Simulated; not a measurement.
# AgZnSiH3S at 2 levels of theory: results, times and hardware

AgZnSiH3S has 7 atoms, and is taken here as neutral and with spin multiplicity 1. A run at the r²SCAN-D4/def2-SVP level (113 basis functions) needed 3.6 s, on 2 threads of an Arm Neoverse V1. Every run below took under ten seconds.

Neighbour distances: Ag–Zn 2.52 Å, Ag–S 2.37 Å, Si–S 2.13 Å, Si–H 1.45 to 1.46 Å. Single points, run with an electronic-structure code. Each one ran with 2 threads of an Arm Neoverse V1.
- r²SCAN-D4 (def2-SVP, 113 functions; no search from other starts; core potential): 3.6 s; energy −2615.38515 hartree
- HF (STO-3G, 66 functions): 5.4 s; energy −7584.33931 hartree

No ratio is drawn from the two times, since the runs differ in settings.

The r²SCAN-D4/def2-SVP run was launched with `dft run input.yaml --threads 2 --pin off --max-ram 4350MiB --events-out events.jsonl --progress --plain --runs-dir runs`.

Times are wall-clock times, each measured once on a host shared with other jobs, which makes it rough. The times of the program are those of a development build of December 2026. Unless noted, its times include a search for a lower state from other starts. The results hold for the settings shown, and need not be converged.
